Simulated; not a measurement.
# The cost of calculations on InSiPO

InSiPO (SMILES [O]1P=[Si-][In+]1) has 4 atoms, and is taken here as neutral and with spin multiplicity 3, which need not be its ground state. A run at the r²SCAN-D4/def2-SVP level (76 basis functions) needed 16 s, on 1 thread of an AMD EPYC (Zen 3). Every run below took under a minute.

Neighbour distances: In–Si 2.95 Å, In–O 2.10 Å, Si–P 2.25 Å, P–O 1.60 Å. Single points, computed with an electronic-structure code. Settings: unrestricted. Each run used 1 thread of an AMD EPYC (Zen 3).
- r²SCAN-D4 (def2-SVP, 76 functions; no search from other starts; core potential): 16 s; energy −895.88067 hartree
- HF (STO-3G, 50 functions): 36 s; energy −6379.11360 hartree

No ratio is drawn from the two times, since the runs differ in settings. ⟨S²⟩ of the unrestricted determinant reaches 2.64, against 2.00 for a pure spin state.

The r²SCAN-D4/def2-SVP run was launched with `dft run input.yaml --threads 1 --pin off --max-ram 2610MiB --events-out events.jsonl --progress --plain --runs-dir runs`.

Times are wall-clock times, each measured once on a host shared with other jobs, which makes it rough. The program was a development build of December 2026, and later builds may differ in speed. Unless noted, its times include a search for a lower state from other starts. The results hold for the settings shown, and need not be converged.
